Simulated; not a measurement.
# BPNH3S: results and run times by method

BPNH3S has 7 atoms, and is taken here with a charge of +1 and with spin multiplicity 2. A run at the CCSD(T)/def2-TZVPP level (188 basis functions) needed 10 min, on 2 threads of an Intel Xeon 6975P-C (Granite Rapids).

Neighbour distances include: P–S 2.14 Å, P–N 1.76 Å, B–P 1.90 Å, B–N 1.35 Å. Single points, computed with an electronic-structure code. Settings: unrestricted. Hardware for each run: 2 threads of an Intel Xeon 6975P-C (Granite Rapids).

| Method | Basis | Energy (hartree) | Correlation energy (hartree) | Wall time | Notes |
| --- | --- | --- | --- | --- | --- |
| PBE-D4 | def2-TZVPP (188 functions) | −820.26635 | – | 12 s |  |
| r²SCAN-D4 | def2-TZVPP (188 functions) | −820.58884 | – | 25 s |  |
| B3LYP-D4 | def2-TZVPP (188 functions) | −820.73447 | – | 19 s |  |
| PBE0-D4 | def2-TZVPP (188 functions) | −820.32245 | – | 20 s |  |
| ωB97M-V | def2-TZVPP (188 functions) | −820.60722 | – | 49 s |  |
| B2PLYP | def2-TZVPP (188 functions) | −820.36053 | – | 42 s | 12 frozen orbitals |
| MP2 | def2-QZVPP (344 functions) | −819.55934 | −0.63009 | 2.1 min | 12 frozen orbitals |
| CCSD(T) | def2-TZVPP (188 functions) | −819.56701 | −0.66268 | 10 min | 12 frozen orbitals |

No ratio to PBE-D4/def2-TZVPP is drawn for the higher levels, because of different settings or searches for a lower state.

The CCSD(T)/def2-TZVPP run was launched with `dft run in.yaml --threads 2 --pin off --events-out ev --progress --plain --max-ram 4352MiB`.

Times are wall-clock times, each measured once on a host shared with other jobs, which makes it rough. The program was a development build of December 2026, and later builds may differ in speed. Unless noted, its times include a search for a lower state from other starts. The results hold for the settings shown, and need not be converged.
